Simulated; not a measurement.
# How long does r²SCAN take for HfTi3N4?

The system is a crystal of composition HfTi3N4. A run at the r²SCAN level (8 atoms, 12×12×6 k mesh) finished in 31 s, on 4 threads of an Intel Xeon 6975P-C (Granite Rapids).

Cell: 8 atoms, space group P4/mmm, edges of 3.074, 3.074 and 8.676 Å, angles of 90°, 10.25 Å³ per atom. Single points with forces and stress, run with an electronic-structure code. Settings: no spin polarisation. Each one ran with 4 threads of an Intel Xeon 6975P-C (Granite Rapids).
- PBE (plane waves to 420 eV with PAW; 8×8×4 mesh): 1.5 s; no gap, pressure 0.2 GPa, largest force 0.046 eV/Å
- r²SCAN (plane waves to 500 eV with PAW; 12×12×6 mesh; also bands on a path, DOS, Bader charges, populations and fields on a grid): 31 s; no gap, pressure −3.3 GPa, largest force 0.080 eV/Å

No cost ratio is given, since the runs differ in settings.

The r²SCAN run was launched with `dft run input.yaml --threads 4 --pin off --max-ram 8192MiB --backend cpu --events-out ev --progress --plain --runs-dir out`.

Times are wall-clock times, each measured once on a shared host, where other jobs can slow it. The program was a development build of December 2026, and later builds may differ in speed. The results hold for the settings shown, and need not be converged.
